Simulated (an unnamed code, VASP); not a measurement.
# Yb at 4 levels of theory: results, times and hardware

The system is a crystal of composition Yb. A run at the HSE06 level (1 atom, 6×6×6 k mesh) needed 36 min in VASP, with 1 MPI rank on an Intel Xeon Platinum 8488C (Sapphire Rapids).

Starting cell: 4 atoms, space group P6_3/mmc, edges of 3.879, 3.879 and 12.670 Å, angles of 90°, 90° and 120°, 41.28 Å³ per atom. Relaxations of cell and atoms, run with the unnamed code. Settings: a 9×9×3 k mesh; no spin polarisation.

| Method | Basis | Relaxed volume (Å³/atom) | Gap (eV) |
| --- | --- | --- | --- |
| revPBE | PAW (another set), 420 eV | 38.10 | none |
| r²SCAN | PAW (another set), 500 eV | 35.36 | none |

Another cell: 1 atom, space group Im-3m, edges of 3.558 Å, angles of 109.5°, 34.67 Å³ per atom. Single points, run with VASP 6.6.1. Settings: plane waves to 520 eV with PAW (Yb); a 6×6×6 k mesh; no spin polarisation.

| Method | Gap (eV) | Pressure (GPa) | Wall time | Hardware |
| --- | --- | --- | --- | --- |
| PBE | none | −0.1 | 61 s | 1 MPI rank, AMD EPYC 7R13 (Zen 3) |
| HSE06 | none | 1.6 | 36 min | 1 MPI rank, Intel Xeon Platinum 8488C (Sapphire Rapids) |

No ratio is drawn from the two times, since the runs differ in hardware. The time of HSE06 includes a first step with PBE, which took 18 s.

Each step of the HSE06 run was launched with `mpirun -np 1 vasp_std > vasp.out`.

Times are wall-clock times, each measured once on a shared host, where other jobs can slow it. The unnamed code was a development build of December 2026. The results hold for the settings shown, and need not be converged.
